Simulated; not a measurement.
# The cost of calculations on Si2SbH2

Si2SbH2 (SMILES [SiH2][Si]#[Sb]) has 5 atoms, and is taken here as neutral and with spin multiplicity 2. A run at the CCSD(T)/def2-SVP level (72 basis functions) finished in 37 s, on 1 thread of an AMD EPYC (Zen 3).

Neighbour distances: Si–Sb 2.32 Å, Si–Si 2.23 Å, Si–H 1.49 Å. Single points, run with an electronic-structure code. Settings: unrestricted; core potential. Hardware for each run: 1 thread of an AMD EPYC (Zen 3).

| Method | Basis | Energy (hartree) | Correlation energy (hartree) | Wall time | Notes |
| --- | --- | --- | --- | --- | --- |
| MP2 | def2-TZVPP (162 functions) | −818.76217 | −0.50583 | 3.0 min | 14 frozen orbitals |
| CCSD(T) | def2-SVP (72 functions) | −818.36067 | −0.31078 | 37 s | 14 frozen orbitals |

No cost ratio is given, since the runs differ in settings. ⟨S²⟩ of the unrestricted determinant reaches 1.89, against 0.75 for a pure spin state. The T1 diagnostic reaches 0.057, so coupled cluster is less dependable here than usual.

Another geometry was used too. Neighbour distances: Si–Sb 2.34 Å, Si–Si 2.20 Å, Si–H 1.47 Å. Single point, run with an electronic-structure code. Settings: def2-SVP (72 functions); unrestricted; no search from other starts; core potential. r²SCAN-D4 took 8.7 s on 1 thread of an AMD EPYC (Zen 3). Result: energy −820.22455 hartree.

⟨S²⟩ of the unrestricted determinant reaches 0.95, against 0.75 for a pure spin state.

The CCSD(T)/def2-SVP run was launched with `dft run input.yaml --threads 1 --pin off --max-ram 2610MiB --events-out events.jsonl --progress --plain --runs-dir runs`.

Each time is the wall time of a single run on a shared host, where other jobs can slow it. The program was a development build of December 2026, and later builds may differ in speed. Unless noted, its times include a search for a lower state from other starts. The results hold for the settings shown, and need not be converged.
